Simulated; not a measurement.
# Timings for CH4F2GeO: BLYP, CCSD(T) and more

CH4F2GeO (SMILES C[O][GeH]([F])[F]) has 9 atoms, and is taken here as neutral and with spin multiplicity 1. A run at the CCSD(T)/def2-TZVPP level (228 basis functions) needed 5.6 min, on 4 threads of an Arm Neoverse N1. Every run below took under ten minutes.

Neighbour distances include: Ge–F 1.72 Å, Ge–O 1.74 Å, C–O 1.42 Å, Ge–H 1.52 Å. Single points, run with an electronic-structure code. Each run used 4 threads of an Arm Neoverse N1.

| Method | Basis | Energy (hartree) | Correlation energy (hartree) | HOMO–LUMO gap (eV) | Dipole (D) | Wall time | Notes |
| --- | --- | --- | --- | --- | --- | --- | --- |
| BLYP-D4 | def2-TZVPP (228 functions) | −2392.67909 | – | 6.09 | – | 3.0 s |  |
| revPBE-D4 | def2-TZVPP (228 functions) | −2392.40423 | – | 6.25 | – | 2.9 s |  |
| B97M-V | def2-TZVPP (228 functions) | −2392.17733 | – | 6.91 | – | 15 s |  |
| r²SCAN-D4 | def2-TZVPP (228 functions) | −2392.51088 | – | 6.95 | 1.45 | 7.5 s | also forces |
| HSE06-D4 | def2-TZVPP (228 functions) | −2392.06737 | – | 8.14 | – | 4.8 s |  |
| PBE0-D4 | def2-TZVPP (228 functions) | −2392.08072 | – | 8.93 | – | 4.4 s |  |
| r²SCAN0-D4 | def2-TZVPP (228 functions) | −2392.44855 | – | 9.45 | – | 7.5 s |  |
| B2PLYP | def2-TZVPP (228 functions) | −2392.10613 | – | – | – | 8.0 s | 13 frozen orbitals |
| MP2 | def2-QZVPP (437 functions) | −2391.10642 | −1.50218 | – | – | 32 s | 13 frozen orbitals |
| RPA@PBE | def2-TZVPP (228 functions) | −2391.23930 | −1.77703 | – | – | 7.5 s | 13 frozen orbitals |
| CCSD(T) | def2-TZVPP (228 functions) | −2390.75750 | −1.21131 | – | – | 5.6 min | 13 frozen orbitals |

At the same numerical settings on the same kind of machine, B2PLYP/def2-TZVPP took about 2.7 times as long as BLYP-D4/def2-TZVPP, RPA@PBE/def2-TZVPP about 2.5 times and CCSD(T)/def2-TZVPP about 110 times. No ratio to BLYP-D4/def2-TZVPP is drawn for r²SCAN-D4/def2-TZVPP or MP2/def2-QZVPP, since the runs differ in settings.

The CCSD(T)/def2-TZVPP run was launched with `dft run in.yaml --threads 4 --pin off --events-out ev --progress --plain --max-ram 10444MiB`.

Each time is the wall time of a single run on a shared host, where other jobs can slow it. The times of the program are those of a development build of December 2026. Unless noted, its times include a search for a lower state from other starts. Results belong to these settings; their convergence is not shown here.
